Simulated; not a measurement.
# How long does r²SCAN take for YbNi4Cd?

The system is a crystal of composition YbNi4Cd. A relaxation of cell and atoms at the r²SCAN level (6 atoms, 8×8×8 k mesh) finished in 74 s, on 8 threads of an Intel Xeon Platinum 8259CL (Cascade Lake). Every run below took under five minutes.

Starting cell: 6 atoms, space group F-43m, edges of 4.899 Å, angles of 60°, 13.86 Å³ per atom. Relaxations of cell and atoms, run with an electronic-structure code. Further output: populations. Settings: an 8×8×8 k mesh; spin-polarised.

| Method | Basis | Relaxed volume (Å³/atom) | Gap (eV) | Net moment (μB) | Wall time | Hardware | Notes |
| --- | --- | --- | --- | --- | --- | --- | --- |
| PBE | PAW, 420 eV | 14.41 | none | 0.25 | 28 s | 8 threads, Intel Xeon 6975P-C (Granite Rapids) | also fields on a grid |
| PBEsol | PAW, 420 eV | 13.63 | none | 0.25 | 29 s | 8 threads, Intel Xeon 6975P-C (Granite Rapids) | also fields on a grid |
| r²SCAN | PAW, 500 eV | 13.91 | none | 1.37 | 74 s | 8 threads, Intel Xeon Platinum 8259CL (Cascade Lake) |  |

No ratio to PBE is drawn for r²SCAN, since the runs differ in hardware and settings.

The r²SCAN run was launched with `dft run input.yaml --threads 8 --pin off --max-ram 14336MiB --backend cpu --events-out ev --progress --plain --runs-dir out`.

Each time is the wall time of a single run on a shared host, where other jobs can slow it. The program was a development build of December 2026, and later builds may differ in speed. With spin, its times can include a search for a lower state. Some runs may not have reached the lowest state. Results belong to these settings; their convergence is not shown here.
